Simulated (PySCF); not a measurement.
# The cost of calculations on C5H11OPS

C5H11OPS (SMILES COC1CCC[PH]1=S) has 19 atoms, and is taken here as neutral and with spin multiplicity 1. An NMR calculation at the B3LYP/pcSseg-1 level (205 basis functions) took 47 s in PySCF, on 1 thread of an Intel Xeon Platinum 8259CL (Cascade Lake).

Neighbour distances include: P–S 1.94 Å, C–P 1.84 to 1.90 Å, C–O 1.39 to 1.40 Å, C–C 1.52 to 1.53 Å. NMR calculations, computed with PySCF 2.14.0 (with in-house routines). Settings: pcSseg-1 (205 functions); density fitting. Hardware for each run: 1 thread of an Intel Xeon Platinum 8259CL (Cascade Lake).
- B3LYP: 47 s; mean C shielding 127.9 ppm, mean H shielding 28.63 ppm, HOMO–LUMO gap 6.36 eV
- PBE0 (continuum solvent, dimethylsulfoxide): 48 s; mean C shielding 134.4 ppm, mean H shielding 28.37 ppm, HOMO–LUMO gap 7.32 eV

No cost ratio is given, since the runs differ in settings.

Times are wall-clock times, each measured once on a shared host, where other jobs can slow it. Results belong to these settings; their convergence is not shown here.
